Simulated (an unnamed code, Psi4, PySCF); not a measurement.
Timings for C6H7N: PBE, CCSD(T) and more

C6H7N (SMILES Cc1ccncc1) has 14 atoms, and is taken here as neutral and with spin multiplicity 1. A run at the CCSD(T)/def2-TZVPP level (315 basis functions) finished in 18 s in the unnamed code, on one NVIDIA H100 GPU and 2 threads of an AMD EPYC 7R13 (Zen 3).

Neighbour distances: C–N 1.33 Å, C–C 1.39 to 1.50 Å, C–H 1.08 to 1.09 Å. Single points, computed with the unnamed code. Each one ran with one NVIDIA H100 GPU and 2 threads of an AMD EPYC 7R13 (Zen 3).

Method      Basis                       Energy (hartree)  Correlation energy (hartree)  HOMO–LUMO gap (eV)  Dipole (D)  Wall time  Notes
LDA         def2-TZVPP (315 functions)  −285.10833        –                             4.03                –           7.5 s
revPBE-D4   def2-TZVPP (315 functions)  −287.66950        –                             4.20                –           12 s
B97M-V      def2-TZVPP (315 functions)  −287.71347        –                             4.95                –           14 s
r²SCAN-D4   def2-TZVPP (315 functions)  −287.54184        –                             4.66                2.74        12 s       also forces
HSE06-D4    def2-TZVPP (315 functions)  −287.35575        –                             5.88                –           6.5 s
PBE0-D4     def2-TZVPP (315 functions)  −287.37273        –                             6.67                –           7.5 s
r²SCANh-D4  def2-TZVPP (315 functions)  −287.52821        –                             5.59                –           3.4 s
PBE-QIDH    def2-TZVPP (315 functions)  −287.31392        –                             –                   –           9.6 s      7 frozen orbitals
MP2         def2-QZVPP (609 functions)  −287.07934        −1.22919                      –                   –           12 s       7 frozen orbitals
RPA@PBE     def2-TZVPP (315 functions)  −287.61232        −1.83581                      –                   –           13 s       7 frozen orbitals
CCSD(T)     def2-TZVPP (315 functions)  −287.08191        −1.24393                      –                   –           18 s       7 frozen orbitals

No ratio to LDA/def2-TZVPP is drawn for the higher levels, because of different settings or a GPU on a shared host. A busy host probably lengthened several of these runs.

Another geometry was used too. Neighbour distances: C–N 1.32 Å, C–C 1.38 to 1.50 Å, C–H 1.08 to 1.09 Å. Single points, run with PySCF 2.14.0. Settings: 6-31G* (112 functions). Each one ran with 1 thread of an Intel Xeon at 2.7 GHz.

Method   Energy (hartree)  Correlation energy (hartree)  HOMO–LUMO gap (eV)  Dipole (D)  Notes
PBE      −287.22035        –                             4.21                2.56
r²SCAN   −287.42150        –                             4.70                2.63
PBE0     −287.25471        –                             6.77                2.63
B2PLYP   −287.26905        –                             –                   –           7 frozen orbitals
CCSD(T)  −286.72411        −0.99071                      –                   –           7 frozen orbitals

Neighbour distances: C–N 1.33 Å, C–C 1.39 to 1.50 Å, C–H 1.08 to 1.09 Å. Single points, run with Psi4 1.11. Settings: 6-31G* (112 functions).

Method      Energy (hartree)  Correlation energy (hartree)  HOMO–LUMO gap (eV)  Dipole (D)  Hardware                                             Notes
ωB97M-V     −287.47339        –                             11.30               2.63        1 thread, Intel Xeon 6975P-C (Granite Rapids)
DSD-PBEP86  −286.94903        –                             –                   –           1 thread, Intel Xeon Platinum 8259CL (Cascade Lake)  7 frozen orbitals; density fitting for correlation
MP3         −286.67421        −0.94106                      –                   –           1 thread, Intel Xeon Platinum 8259CL (Cascade Lake)  7 frozen orbitals

No ratio to ωB97M-V is drawn for DSD-PBEP86 or MP3, since the runs differ in hardware and settings.

The CCSD(T)/def2-TZVPP run was launched with:
    dft run in.yaml --threads 2 --pin off --events-out ev --progress --plain --max-ram 32768MiB --backend cuda --devices 0, --max-vram 18GiB

Each time is the wall time of a single run on a shared host, where other jobs can slow it. Other jobs may have used the GPU too. The times of the unnamed code are those of a development build of December 2026. Unless noted, its times include a search for a lower state from other starts. The results hold for the settings shown, and need not be converged.
